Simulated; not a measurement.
Timings for C6H19N3OSn: r²SCAN50 and revPBE0

C6H19N3OSn has 30 atoms, and is taken here with a charge of +1 and with spin multiplicity 2. A run at the revPBE0-D3(BJ)-ATM/ANO-RCC-VTZP level (634 basis functions) took 41 s, on one NVIDIA H100 GPU and 11 threads of an AMD EPYC 7R13 (Zen 3). Every run below took under a minute.

Neighbour distances include: Sn–O 1.97 Å, Sn–N 2.00 to 2.01 Å, C–N 1.44 Å, O–H 0.96 Å. Single points, run with an electronic-structure code. Settings: unrestricted.

Method              Basis                         Energy (hartree)  Wall time  Hardware                                             Notes
revPBE0-D3(BJ)-ATM  ANO-RCC-VTZP (634 functions)  −6655.74317       41 s       1 × NVIDIA H100 + 11 threads, AMD EPYC 7R13 (Zen 3)  also forces
r²SCAN50-D4         STO-3G (96 functions)         −6438.83911       11 s       11 threads, AMD EPYC 7R13 (Zen 3)

No ratio is drawn from the two times, since the runs differ in hardware and settings.

The revPBE0-D3(BJ)-ATM/ANO-RCC-VTZP run was launched with:
    dft run in.yaml --threads 11 --pin off --events-out ev --progress --plain --max-ram 174080MiB --backend cuda --devices 0, --max-vram 75GiB

Each time is the wall time of a single run on a host shared with other jobs, which makes it rough. The times of the program are those of a development build of December 2026. Unless noted, its times include a search for a lower state from other starts. The results hold for the settings shown, and need not be converged.
